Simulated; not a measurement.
# How long does CCSD(T) take for CH5B2F?

CH5B2F has 9 atoms, and is taken here as neutral and with spin multiplicity 1. A run at the CCSD(T)/def2-TZVPP level (194 basis functions) took 63 s, on 2 threads of an Arm Neoverse V1.

Neighbour distances: B–C 1.42 Å, F–H 0.93 Å, B–H 1.20 Å. No bond of normal length joins CH4B2 and HF, which come within 2.08 Å. Single points, run with an electronic-structure code. Settings: def2-TZVPP (194 functions). Each run used 2 threads of an Arm Neoverse V1.

| Method | Energy (hartree) | Correlation energy (hartree) | HOMO–LUMO gap (eV) | Wall time | Notes |
| --- | --- | --- | --- | --- | --- |
| PBE-D4 | −190.39981 | – | – | 2.1 s |  |
| r²SCAN-D4 | −190.53277 | – | – | 4.0 s |  |
| B3LYP-D4 | −190.66626 | – | – | 3.0 s |  |
| PBE0-D4 | −190.41390 | – | 5.31 | 2.8 s |  |
| ωB97M-V | −190.55308 | – | – | 9.0 s |  |
| CCSD(T) | −190.24983 | −0.67803 | – | 63 s | 4 frozen orbitals |

At the same numerical settings on the same kind of machine, ωB97M-V took about 2.3 times as long as r²SCAN-D4, and CCSD(T) about 16 times.

The CCSD(T) run was launched with `dft run in.yaml --threads 2 --pin off --events-out ev --progress --plain --max-ram 4352MiB`.

Times are wall-clock times, each measured once on a shared host, where other jobs can slow it. The times of the program are those of a development build of December 2026. Unless noted, its times include a search for a lower state from other starts. Results belong to these settings; their convergence is not shown here.
